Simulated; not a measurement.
# LiGeSiH3ClF at 2 levels of theory: results, times and hardware

LiGeSiH3ClF has 8 atoms, and is taken here as neutral and with spin multiplicity 1. A run at the r²SCAN-D4/def2-SVP level (106 basis functions) took 2.0 s, on 2 threads of an Arm Neoverse V2. Every run below took under ten seconds.

Neighbour distances include: Ge–Cl 2.26 Å, Ge–Si 2.43 Å, Li–Ge 2.81 Å, Si–F 1.63 Å. Single points, run with an electronic-structure code. Each run used 2 threads of an Arm Neoverse V2.
- r²SCAN-D4 (def2-SVP, 106 functions; no search from other starts): 2.0 s; energy −2935.25873 hartree
- HF (STO-3G, 49 functions): 0.20 s; energy −2899.10991 hartree

No ratio is drawn from the two times, since the runs differ in settings.

The r²SCAN-D4/def2-SVP run was launched with `dft run input.yaml --threads 2 --pin off --max-ram 4350MiB --events-out events.jsonl --progress --plain --runs-dir runs`.

Each time is the wall time of a single run on a shared host, where other jobs can slow it. The program was a development build of December 2026, and later builds may differ in speed. Unless noted, its times include a search for a lower state from other starts. Results belong to these settings; their convergence is not shown here.
